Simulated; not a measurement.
The cost of calculations on CH6AlClSi2

CH6AlClSi2 has 11 atoms, and is taken here as neutral and with spin multiplicity 1. A run at the r²SCAN-D4/def2-SVP level (116 basis functions) took 2.4 s, on 2 threads of an Arm Neoverse V1.

Neighbour distances include: Al–Cl 2.05 Å, Al–Si 2.51 Å, Si–C 1.76 to 1.90 Å, Si–H 1.46 to 1.47 Å. Single points, computed with an electronic-structure code. Hardware for each run: 2 threads of an Arm Neoverse V1.

Method     Basis                     Energy (hartree)  Wall time  Notes
r²SCAN-D4  def2-SVP (116 functions)  −1322.72804       2.4 s      no search from other starts
HF         STO-3G (47 functions)     −1305.67064       0.24 s

No cost ratio is given, since the runs differ in settings.

The r²SCAN-D4/def2-SVP run was launched with:
    dft run input.yaml --threads 2 --pin off --max-ram 4350MiB --events-out events.jsonl --progress --plain --runs-dir runs

Each time is the wall time of a single run on a host shared with other jobs, which makes it rough. The times of the program are those of a development build of December 2026. Unless noted, its times include a search for a lower state from other starts. The results hold for the settings shown, and need not be converged.
